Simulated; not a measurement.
Timings for C5H4F3N: r²SCAN, CCSD(T) and more

C5H4F3N (SMILES FC(F)(F)c1ccc[nH]1) has 13 atoms, and is taken here as neutral and with spin multiplicity 1. A run at the CCSD(T)/def2-SVP level (146 basis functions) finished in 4.0 min, on 2 threads of an AMD EPYC (Zen 3). Every run below took under five minutes.

Neighbour distances include: C–F 1.34 Å, C–N 1.36 to 1.37 Å, C–C 1.38 to 1.49 Å, N–H 1.01 Å. Single points, computed with an electronic-structure code. Hardware for each run: 2 threads of an AMD EPYC (Zen 3).

Method   Basis                       Energy (hartree)  Correlation energy (hartree)  Wall time  Notes
MP2      def2-TZVPP (335 functions)  −546.39003        −1.73352                      69 s       9 frozen orbitals
CCSD(T)  def2-SVP (146 functions)    −545.45138        −1.44072                      4.0 min    9 frozen orbitals

No cost ratio is given, since the runs differ in settings.

Another geometry was used too. Neighbour distances include: C–F 1.35 Å, C–N 1.35 to 1.36 Å, C–C 1.37 to 1.48 Å, N–H 1.01 Å. Single point, computed with an electronic-structure code. Settings: def2-SVP (146 functions); no search from other starts. r²SCAN-D4 took 9.4 s on 2 threads of an AMD EPYC (Zen 3). Result: energy −546.55190 hartree, HOMO–LUMO gap 5.37 eV.

The CCSD(T)/def2-SVP run was launched with:
    dft run input.yaml --threads 2 --pin off --max-ram 5220MiB --events-out events.jsonl --progress --plain --runs-dir runs

Each time is the wall time of a single run on a host shared with other jobs, which makes it rough. The times of the program are those of a development build of December 2026. Unless noted, its times include a search for a lower state from other starts. The results hold for the settings shown, and need not be converged.
